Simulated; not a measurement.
# AlSiO: results and run times by method

AlSiO has 3 atoms, and is taken here as neutral and with spin multiplicity 4, which need not be its ground state. A run at the CCSDT(Q)/cc-pVTZ level (98 basis functions) finished in 80 s, on one NVIDIA H100 GPU and 2 threads of an AMD EPYC 7R13 (Zen 3). Every run below took under five minutes.

Neighbour distances: Si–O 1.63 Å, Al–O 1.70 Å. Single points, run with an electronic-structure code. Settings: cc-pVTZ (98 functions).

| Method | Energy (hartree) | Correlation energy (hartree) | Wall time | Hardware | Notes |
| --- | --- | --- | --- | --- | --- |
| BLYP | −607.11114 | – | 12 s | 1 × NVIDIA H100 + 2 threads, AMD EPYC 7R13 (Zen 3) | unrestricted |
| PBE | −606.74999 | – | 4.0 s | 1 × NVIDIA H100 + 2 threads, AMD EPYC 7R13 (Zen 3) | unrestricted |
| r²SCAN | −607.02177 | – | 7.0 s | 1 × NVIDIA H100 + 2 threads, AMD EPYC 7R13 (Zen 3) | unrestricted |
| HF | −605.71986 | – | 8.0 s | 1 thread, AMD EPYC 7R13 (Zen 3) | unrestricted |
| B3LYP | −607.13744 | – | 2.8 s | 1 × NVIDIA H100 + 2 threads, AMD EPYC 7R13 (Zen 3) | unrestricted |
| PBE0 | −606.78356 | – | 2.1 s | 1 × NVIDIA H100 + 2 threads, AMD EPYC 7R13 (Zen 3) | unrestricted |
| ωB97M-V | −607.02748 | – | 2.0 s | 1 × NVIDIA H100 + 2 threads, AMD EPYC 7R13 (Zen 3) | unrestricted |
| B2PLYP | −606.81780 | – | 2.4 s | 1 × NVIDIA H100 + 2 threads, AMD EPYC 7R13 (Zen 3) | 11 frozen orbitals; unrestricted |
| RPA@PBE | −606.27538 | −0.63540 | 23 s | 1 × NVIDIA H100 + 2 threads, AMD EPYC 7R13 (Zen 3) | 11 frozen orbitals; unrestricted |
| CCSD(T) | −606.08811 | −0.37370 | 8.5 s | 1 × NVIDIA H100 + 2 threads, AMD EPYC 7R13 (Zen 3) | 11 frozen orbitals; restricted open-shell |
| CCSDT(Q) | −606.09434 | −0.37993 | 80 s | 1 × NVIDIA H100 + 2 threads, AMD EPYC 7R13 (Zen 3) | 11 frozen orbitals; restricted open-shell |

No ratio to PBE is drawn for the higher levels, because of different settings or searches for a lower state. CCSDT(Q) lies 6.23 millihartree below CCSD(T). The T1 diagnostic reaches 0.072, so coupled cluster is less dependable here than usual. A busy host probably lengthened several of these runs.

The CCSDT(Q) run was launched with `dft run in.yaml --threads 2 --pin off --events-out ev --progress --plain --max-ram 16896MiB --backend cuda --devices 0, --max-vram 18GiB`.

Each time is the wall time of a single run on a host shared with other jobs, which makes it rough. Other jobs may have used the GPU too. The program was a development build of December 2026, and later builds may differ in speed. Unless noted, its times include a search for a lower state from other starts. The results hold for the settings shown, and need not be converged.
